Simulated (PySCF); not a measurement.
# What revPBE and B3LYP cost for C3H9Tm

C3H9Tm has 13 atoms, and is taken here as neutral and with spin multiplicity 1. A run at the B3LYP level (120 basis functions) took 7.7 s in PySCF, on 2 threads of an Arm Neoverse V1, building on an earlier run.

Neighbour distances: Tm–C 2.34 Å, C–H 1.11 Å. Single points with forces, run with PySCF 2.14.0. Settings: Tm lcecp-1-SVP with ECP58, C def2-SVP, H def2-SVP (120 functions); density fitting; 12 f electrons in the core, outside the multiplicity; started from an earlier run. Each run used 2 threads of an Arm Neoverse V1.

| Method | Energy (hartree) | HOMO–LUMO gap (eV) | Dipole (D) | Wall time |
| --- | --- | --- | --- | --- |
| revPBE | −158.42969 | 2.74 | 3.53 | 8.3 s |
| B3LYP | −158.45835 | 4.02 | 3.76 | 7.7 s |

No ratio is drawn from the two times, because of a start from an earlier run.

The B3LYP run was launched with `OMP_NUM_THREADS=2 python run.py`.

Times are wall-clock times, each measured once on a host shared with other jobs, which makes it rough. The results hold for the settings shown, and need not be converged.
